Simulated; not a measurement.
# Timings for Si3H4: HF and r²SCAN

Si3H4 has 7 atoms, and is taken here as neutral and with spin multiplicity 1. A run at the r²SCAN-D4/def2-SVP level (74 basis functions) needed 1.2 s, on 2 threads of an Arm Neoverse V1. Every run below took under ten seconds.

Neighbour distances: Si–Si 2.21 Å, Si–H 1.54 Å. No bond of normal length joins Si3H2, H and H, which come within 0.79 Å. Single points, run with an electronic-structure code. Hardware for each run: 2 threads of an Arm Neoverse V1.

| Method | Basis | Energy (hartree) | Wall time | Notes |
| --- | --- | --- | --- | --- |
| r²SCAN-D4 | def2-SVP (74 functions) | −870.34027 | 1.2 s | no search from other starts |
| HF | STO-3G (31 functions) | −858.85637 | 0.12 s |  |

No cost ratio is given, since the runs differ in settings.

The r²SCAN-D4/def2-SVP run was launched with `dft run input.yaml --threads 2 --pin off --max-ram 4350MiB --events-out events.jsonl --progress --plain --runs-dir runs`.

Times are wall-clock times, each measured once on a host shared with other jobs, which makes it rough. The times of the program are those of a development build of December 2026. Unless noted, its times include a search for a lower state from other starts. Results belong to these settings; their convergence is not shown here.
